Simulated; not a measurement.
# C30H12N10S10: results and run times by method

C30H12N10S10 (SMILES c1csc(-c2cnc(-c3cnc(-c4cnc(-c5cnc(-c6cnc(-c7cnc(-c8cnc(-c9cnc(-c%10cncs%10)s9)s8)s7)s6)s5)s4)s3)s2)n1) has 62 atoms, and is taken here as neutral and with spin multiplicity 1. A run at the PBE0-D4/def2-SVP level (800 basis functions) took 11 s, on one NVIDIA H100 GPU and 4 threads of an AMD EPYC 7R13 (Zen 3), building on an earlier run. Every run below took under a minute.

Neighbour distances: C–S 1.73 to 1.77 Å, C–N 1.31 to 1.36 Å, C–C 1.38 to 1.45 Å, C–H 1.10 Å. Single points, computed with an electronic-structure code. Settings: def2-SVP (800 functions); no search from other starts; density fitting; started from an earlier run. Each one ran with one NVIDIA H100 GPU and 4 threads of an AMD EPYC 7R13 (Zen 3).

| Method | Energy (hartree) | HOMO–LUMO gap (eV) | Dipole (D) | Wall time | Notes |
| --- | --- | --- | --- | --- | --- |
| PBE-D4 | −5673.88933 | 1.38 | – | 6.0 s |  |
| r²SCAN-D4 | −5676.26973 | 1.48 | 2.77 | 9.5 s | also forces |
| PBE0-D4 | −5674.18308 | 2.59 | 2.59 | 11 s | also forces |

No ratio to PBE-D4 is drawn for r²SCAN-D4 or PBE0-D4, since the runs differ in settings.

The PBE0-D4 run was launched with `dft run in.yaml --threads 4 --pin off --events-out ev --progress --plain --max-ram 66560MiB --backend cuda --devices 0, --max-vram 37GiB`.

Each time is the wall time of a single run on a host shared with other jobs, which makes it rough. Other jobs may have used the GPU too. The times of the program are those of a development build of December 2026. The results hold for the settings shown, and need not be converged.
